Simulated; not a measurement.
# Timings for C3H9AlO: r²SCAN, CCSD(T) and more

C3H9AlO (SMILES CC[O][AlH][CH3]) has 14 atoms, and is taken here as neutral and with spin multiplicity 1. A run at the CCSD(T)/def2-SVP level (119 basis functions) needed 26 s, on 2 threads of an Intel Xeon at 2.5 GHz (Skylake/Cascade Lake).

Neighbour distances include: Al–O 1.70 Å, Al–C 1.94 Å, C–O 1.39 Å, C–C 1.52 Å. Single points, computed with an electronic-structure code. Each one ran with 2 threads of an Intel Xeon at 2.5 GHz (Skylake/Cascade Lake).
- MP2 (def2-TZVPP, 292 functions; 9 frozen orbitals): 21 s; energy −436.60904 hartree, correlation energy −0.84807 hartree
- CCSD(T) (def2-SVP, 119 functions; 9 frozen orbitals): 26 s; energy −436.21509 hartree, correlation energy −0.76187 hartree

No ratio is drawn from the two times, since the runs differ in settings.

Another geometry was used too. Neighbour distances include: Al–O 1.65 Å, Al–C 1.99 Å, C–O 1.40 Å, C–C 1.52 Å. Single point, computed with an electronic-structure code. Settings: def2-SVP (119 functions); no search from other starts. r²SCAN-D4 took 5.4 s on 2 threads of an Intel Xeon at 2.5 GHz (Skylake/Cascade Lake). Result: energy −437.06323 hartree.

The CCSD(T)/def2-SVP run was launched with `dft run input.yaml --threads 2 --pin off --max-ram 4350MiB --events-out events.jsonl --progress --plain --runs-dir runs`.

Each time is the wall time of a single run on a host shared with other jobs, which makes it rough. The program was a development build of December 2026, and later builds may differ in speed. Unless noted, its times include a search for a lower state from other starts. Results belong to these settings; their convergence is not shown here.
